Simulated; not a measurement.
# The cost of calculations on HfCl2F2

HfCl2F2 (SMILES [F][Hf]([F])([Cl])[Cl]) has 5 atoms, and is taken here as neutral and with spin multiplicity 3, which need not be its ground state. A run at the CCSD(T)/def2-SVP level (96 basis functions) took 7.8 min, on 1 thread of an Arm Neoverse V2. Every run below took under ten minutes.

Neighbour distances: Hf–Cl 2.33 Å, Hf–F 1.89 Å. Single points, run with an electronic-structure code. Settings: def2-SVP (96 functions); unrestricted; core potential. Each run used 1 thread of an Arm Neoverse V2.

| Method | Energy (hartree) | Correlation energy (hartree) | Wall time | Notes |
| --- | --- | --- | --- | --- |
| BLYP | −1167.72413 | – | 75 s |  |
| revPBE | −1167.57301 | – | 79 s |  |
| r²SCAN | −1167.64159 | – | 3.5 min |  |
| HF | −1164.99723 | – | 53 s |  |
| B3LYP | −1167.79755 | – | 84 s |  |
| PBE0 | −1167.24586 | – | 85 s |  |
| MP2 | −1165.81570 | −0.81847 | 51 s | 12 frozen orbitals |
| CCSD(T) | −1165.86740 | −0.87017 | 7.8 min | 12 frozen orbitals |

No ratio to BLYP is drawn for the higher levels, because of different settings or searches for a lower state. MP2 gives 94 % of the correlation energy of CCSD(T).

The CCSD(T) run was launched with `dft run input.yaml --threads 1 --pin off --max-ram 2610MiB --events-out events.jsonl --progress --plain --runs-dir runs`.

Each time is the wall time of a single run on a shared host, where other jobs can slow it. The times of the program are those of a development build of December 2026. Unless noted, its times include a search for a lower state from other starts. Results belong to these settings; their convergence is not shown here.
